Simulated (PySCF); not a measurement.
# CH6ClFSi2 at 6 levels of theory: results, times and hardware

CH6ClFSi2 (SMILES F[SiH2][SiH2]CCl) has 11 atoms, and is taken here as neutral and with spin multiplicity 1. A run at the CCSD/cc-pVDZ level (112 basis functions) took 61 s in PySCF, on 1 thread of an Intel Xeon at 2.5 GHz (Skylake/Cascade Lake).

Neighbour distances include: Si–Si 2.31 Å, Si–F 1.62 Å, C–Cl 1.79 Å, Si–C 1.92 Å. Single points, run with PySCF 2.14.0. Each one ran with 1 thread of an Intel Xeon at 2.5 GHz (Skylake/Cascade Lake).
- PBE (def2-SVPD, 166 functions; also forces): 3.2 min; energy −1179.72347 hartree, HOMO–LUMO gap 5.23 eV, dipole 1.59 D
- r²SCAN (STO-3G, 43 functions; also forces): 53 s; energy −1167.02514 hartree, HOMO–LUMO gap 7.13 eV, dipole 2.03 D
- HF (def2-SVP, 112 functions; also forces): 27 s; energy −1177.77046 hartree, HOMO–LUMO gap 13.99 eV, dipole 1.88 D
- B3LYP (6-31G*, 99 functions; Cartesian functions; also forces): 1.7 min; energy −1180.78726 hartree, HOMO–LUMO gap 7.07 eV, dipole 1.67 D
- PBE0 (def2-SVP, 112 functions; also forces): 1.8 min; energy −1179.80497 hartree, HOMO–LUMO gap 7.44 eV, dipole 1.57 D
- CCSD (cc-pVDZ, 112 functions; 17 frozen orbitals): 61 s; energy −1178.93788 hartree, correlation energy −0.72332 hartree

On like hardware and at like settings, PBE0/def2-SVP took about 3.9 times as long as HF/def2-SVP. No ratio to HF/def2-SVP is drawn for B3LYP/6-31G* or CCSD/cc-pVDZ, since the runs differ in settings.

The CCSD/cc-pVDZ run was launched with `OMP_NUM_THREADS=1 python job.py`.

Each time is the wall time of a single run on a host shared with other jobs, which makes it rough. Results belong to these settings; their convergence is not shown here.
